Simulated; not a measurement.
# How long does HSE06 take for Zn15HSe16?

The system is a supercell of composition Zn15HSe16. A run at the HSE06 level (32 atoms, 1×1×1 shifted k mesh) needed 12 min, on 8 threads of an Arm Neoverse N1, building on an earlier run.

Cell: 32 atoms, edges of 9.812 Å, angles of 109.5°, 22.72 Å³ per atom. Single points with forces, run with an electronic-structure code. Settings: a 1×1×1 shifted k mesh; spin-polarised; total moment held. Hardware for each run: 8 threads of an Arm Neoverse N1.
- PBE (plane waves to 550 eV with PAW (an earlier set)): 49 s; gap 0.04 eV, largest force 0.060 eV/Å, net moment 1.00 μB
- r²SCAN (plane waves to 500 eV with PAW (an earlier set)): 78 s; gap 0.07 eV, largest force 0.326 eV/Å, net moment 1.00 μB
- HSE06 (plane waves to 420 eV with PAW (an earlier set); started from an earlier run; also populations, field gradients and analysis of states): 12 min; largest force 0.350 eV/Å

No ratio to PBE is drawn for r²SCAN or HSE06, since the runs differ in settings. At one k point in this cell, the results of HSE06 may be off.

The HSE06 run was launched with `dft run input.yaml --threads 8 --pin off --max-ram 19783MiB --backend cpu --events-out ev --progress --plain --runs-dir out`.

Each time is the wall time of a single run on a host shared with other jobs, which makes it rough. The times of the program are those of a development build of December 2026. With spin, its times can include a search for a lower state. Gaps lie between the cell's highest filled and lowest empty level on the k mesh. The 1×1×1 mesh is coarse, and a denser one would cost more. The results hold for the settings shown, and need not be converged.
